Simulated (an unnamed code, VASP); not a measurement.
# What HSE06 cost for Mg16O16F

The system is a supercell of composition Mg16O16F with a charge of −1 per cell. A run at the HSE06 level (33 atoms, 1×1×1 shifted k mesh) took 17 s in the unnamed code, on 8 threads of an Arm Neoverse V2.

Cell: 33 atoms, edges of 7.369 Å, angles of 109.5°, 9.33 Å³ per atom. Single points with forces, run with the unnamed code. Settings: no spin polarisation.

| Method | Basis | k mesh | Gap (eV) | Largest force (eV/Å) | Wall time | Hardware |
| --- | --- | --- | --- | --- | --- | --- |
| LDA | PAW (an earlier set), 420 eV | 1×1×1 shifted | 6.29 | 0.076 | 1.9 s | 8 threads, Arm Neoverse V2 |
| PBEsol | PAW (an earlier set), 420 eV | 1×1×1 shifted | 6.30 | 0.017 | 2.1 s | 8 threads, Arm Neoverse V2 |
| r²SCAN | PAW (an earlier set), 500 eV | 1×1×1 shifted | 7.27 | 0.079 | 3.2 s | 8 threads, Arm Neoverse V2 |
| HSE06 | PAW (an earlier set), 420 eV | 1×1×1 shifted | 8.28 | 0.071 | 17 s | 8 threads, Arm Neoverse V2 |
| PBE0 | PAW (an earlier set), 420 eV | 1×1×1 | 6.68 | 0.072 | 8.9 s | 8 threads, Arm Neoverse V1 |

At the same numerical settings on the same kind of machine, HSE06 took about 9.0 times as long as LDA. No ratio to LDA is drawn for r²SCAN or PBE0, since the runs differ in hardware or settings. From LDA to HSE06 the gap goes from 6.29 to 8.28 eV.

Cell: 33 atoms, edges of 7.369 Å, angles of 109.5°, 9.33 Å³ per atom. Its atoms' positions may differ from those above. Single points with forces and stress, computed with VASP 6.6.1. Settings: no spin polarisation.

| Method | Basis | k mesh | Largest force (eV/Å) | Hardware | Notes |
| --- | --- | --- | --- | --- | --- |
| PBE | PAW (F, Mg, O), 520 eV | 1×1×1 | 0.018 | 1 MPI rank, AMD EPYC (Zen 5) |  |
| r²SCAN | PAW (F, Mg, O), 580 eV | 1×1×1 shifted | 0.117 | 1 MPI rank, Intel Xeon Platinum 8481C (Sapphire Rapids) |  |
| PBE0 | PAW (F, Mg, O), 520 eV | 1×1×1 | 0.075 | 1 MPI rank, Intel Xeon | PRECFOCK = Fast |

The HSE06 run was launched with `dft run input.yaml --threads 8 --pin off --max-ram 19783MiB --backend cpu --events-out ev --progress --plain --runs-dir out`.

Each time is the wall time of a single run on a host shared with other jobs, which makes it rough. The times of the unnamed code are those of a development build of December 2026. Gaps lie between the cell's highest filled and lowest empty level on the k mesh. The 1×1×1 mesh is coarse, and a denser one would cost more. Results belong to these settings; their convergence is not shown here.
